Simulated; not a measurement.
The cost of calculations on CH3BClNSe

CH3BClNSe (SMILES ClB1NC[Se]1) has 8 atoms, and is taken here as neutral and with spin multiplicity 1. A run at the CCSD(T)/def2-TZVPP level (225 basis functions) finished in 2.2 min, on 4 threads of an Arm Neoverse V2. Every run below took under five minutes.

Neighbour distances include: C–Se 1.99 Å, B–Se 1.97 Å, B–Cl 1.74 Å, C–N 1.44 Å. Single points, run with an electronic-structure code. Hardware for each run: 4 threads of an Arm Neoverse V2.

Method     Basis                       Energy (hartree)  Correlation energy (hartree)  HOMO–LUMO gap (eV)  Dipole (D)  Wall time  Notes
LDA        def2-TZVPP (225 functions)  −2975.42909       –                             4.28                –           1.1 s
revPBE-D4  def2-TZVPP (225 functions)  −2981.11920       –                             4.34                –           1.9 s
B97M-V     def2-TZVPP (225 functions)  −2980.85858       –                             4.90                –           8.5 s
r²SCAN-D4  def2-TZVPP (225 functions)  −2981.30360       –                             4.79                2.98        4.7 s      also forces
HSE06-D4   def2-TZVPP (225 functions)  −2980.83101       –                             5.60                –           2.9 s
PBE0-D4    def2-TZVPP (225 functions)  −2980.84260       –                             6.38                –           2.9 s
ωB97X-V    def2-TZVPP (225 functions)  −2981.08886       –                             10.78               –           7.5 s
B2PLYP     def2-TZVPP (225 functions)  −2980.80129       –                             –                   –           5.5 s      17 frozen orbitals
MP2        def2-QZVPP (420 functions)  −2979.57738       −1.28163                      –                   –           16 s       17 frozen orbitals
RPA@PBE    def2-TZVPP (225 functions)  −2979.62833       −1.45715                      –                   –           3.7 s      17 frozen orbitals
CCSD(T)    def2-TZVPP (225 functions)  −2979.23128       −1.00052                      –                   –           2.2 min    17 frozen orbitals

On like hardware and at like settings, B2PLYP/def2-TZVPP took about 5.0 times as long as LDA/def2-TZVPP, RPA@PBE/def2-TZVPP about 3.3 times and CCSD(T)/def2-TZVPP about 120 times. No ratio to LDA/def2-TZVPP is drawn for r²SCAN-D4/def2-TZVPP or MP2/def2-QZVPP, since the runs differ in settings.

Each time is the wall time of a single run on a host shared with other jobs, which makes it rough. The program was a development build of December 2026, and later builds may differ in speed. Unless noted, its times include a search for a lower state from other starts. The results hold for the settings shown, and need not be converged.
